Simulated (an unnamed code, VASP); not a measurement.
How long does r²SCAN take for WB2N4?

The system is a crystal of composition WB2N4. A relaxation of cell and atoms at the r²SCAN+rVV10 level (7 atoms, 8×8×8 k mesh) finished in 66 min in VASP, with 1 MPI rank on an Intel Xeon (Emerald Rapids).

Starting cell: 7 atoms, space group I-42m, edges of 5.125 Å, angles of 137.2°, 137.2° and 62.2°, 8.79 Å³ per atom. Relaxation of cell and atoms, computed with VASP 6.6.1. Settings: plane waves to 660 eV with PAW (B, N, W_sv); an 8×8×8 k mesh; no spin polarisation. r²SCAN+rVV10 took 66 min with 1 MPI rank on an Intel Xeon (Emerald Rapids). Result: relaxed volume 8.85 Å³/atom, no gap.

The time of r²SCAN+rVV10 includes a first relaxation with PBE, which took 11 min.

Starting cell: 7 atoms, space group P1, edges of 5.047, 5.139 and 5.026 Å, angles of 137.3°, 136.1° and 62.8°, 8.65 Å³ per atom. Relaxation of cell and atoms, run with the unnamed code. Settings: plane waves to 420 eV with PAW; a 6×6×6 k mesh; no spin polarisation; PBEsol. Result: relaxed volume 8.78 Å³/atom, no gap.

Each step of the r²SCAN+rVV10 run was launched with:
    mpirun -np 1 vasp_std > vasp.out

Each time is the wall time of a single run on a host shared with other jobs, which makes it rough. The results hold for the settings shown, and need not be converged.
